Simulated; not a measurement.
MgCd3: results and run times by method

The system is a crystal of composition MgCd3. A run at the r²SCAN level (4 atoms, 12×12×12 k mesh) took 2.4 min, on 1 thread of an Intel Xeon at 2.5 GHz (Skylake/Cascade Lake).

Cell: 4 atoms, space group Pm-3m, edges of 4.460 Å, angles of 90°, 22.17 Å³ per atom. Single points with forces and stress, run with an electronic-structure code. Settings: a 12×12×12 k mesh; no spin polarisation. Hardware for each run: 1 thread of an Intel Xeon at 2.5 GHz (Skylake/Cascade Lake).

Method  Basis        Gap (eV)  Pressure (GPa)  Wall time  Notes
PBE     PAW, 420 eV  none      0.0             2.7 min    also bands on a path, DOS, Bader charges and populations
r²SCAN  PAW, 500 eV  none      −2.0            2.4 min

No ratio is drawn from the two times, since the runs differ in settings.

The r²SCAN run was launched with:
    dft run input.yaml --threads 1 --pin off --max-ram 2560MiB --backend cpu --events-out ev --progress --plain --runs-dir out

Each time is the wall time of a single run on a host shared with other jobs, which makes it rough. The times of the program are those of a development build of December 2026. Results belong to these settings; their convergence is not shown here.
